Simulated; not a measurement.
SnBrF at 2 levels of theory: results, times and hardware

The system is a crystal of composition SnBrF. A relaxation of cell and atoms at the r²SCAN+rVV10 level (6 atoms, 6×6×4 k mesh) finished in 3.9 min, on 2 threads of an Arm Neoverse V1. Every run below took under five minutes.

Starting cell: 6 atoms, space group Pmmn, edges of 3.956, 4.411 and 9.127 Å, angles of 90°, 26.54 Å³ per atom. Relaxation of cell and atoms, computed with an electronic-structure code. Further output: fields on a grid. Settings: plane waves to 500 eV with PAW; a 6×6×4 k mesh; no spin polarisation. r²SCAN+rVV10 took 3.9 min on 2 threads of an Arm Neoverse V1. Result: relaxed volume 25.07 Å³/atom, gap 2.49 eV.

Starting cell: 6 atoms, space group Pmmn, edges of 3.578, 4.122 and 9.028 Å, angles of 90°, 22.20 Å³ per atom. Relaxation of cell and atoms, run with an electronic-structure code. Settings: plane waves to 420 eV with PAW; a 6×6×2 k mesh; no spin polarisation. PBEsol took 85 s on 2 threads of an Arm Neoverse V2. Result: relaxed volume 28.16 Å³/atom, gap 2.14 eV.

The r²SCAN+rVV10 run was launched with:
    dft run input.yaml --threads 2 --pin off --max-ram 2211MiB --backend cpu --events-out ev --progress --plain --runs-dir out

Each time is the wall time of a single run on a shared host, where other jobs can slow it. The times of the program are those of a development build of December 2026. Gaps are read on the k mesh, which can miss the band edges. The results hold for the settings shown, and need not be converged.
